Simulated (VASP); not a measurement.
# What PBEsol and r²SCAN cost for HF

The system is a crystal of composition HF. A run at the r²SCAN+rVV10 level (2 atoms, 14×14×14 k mesh) needed 2.4 min in VASP, with 1 MPI rank on an AMD EPYC 7R13 (Zen 3). Every run below took under five minutes.

Cell: 2 atoms, space group Fm-3m, edges of 2.432 Å, angles of 60°, 5.09 Å³ per atom. Single points, run with VASP 6.6.1. Settings: plane waves to 520 eV with PAW (F, H); no spin polarisation. Hardware for each run: 1 MPI rank on an AMD EPYC 7R13 (Zen 3).
- PBEsol (8×8×8 mesh; also fields on a grid): 9.1 s; gap 3.10 eV, pressure −0.6 GPa
- r²SCAN+rVV10 (14×14×14 mesh): 2.4 min; gap 3.72 eV, pressure −0.7 GPa

No cost ratio is given, since the runs differ in settings. The time of r²SCAN+rVV10 includes a first step with PBE, which took 24 s.

Each step of the r²SCAN+rVV10 run was launched with `mpirun -np 1 vasp_std > vasp.out`.

Each time is the wall time of a single run on a shared host, where other jobs can slow it. Gaps are read on the k mesh, which can miss the band edges. Results belong to these settings; their convergence is not shown here.
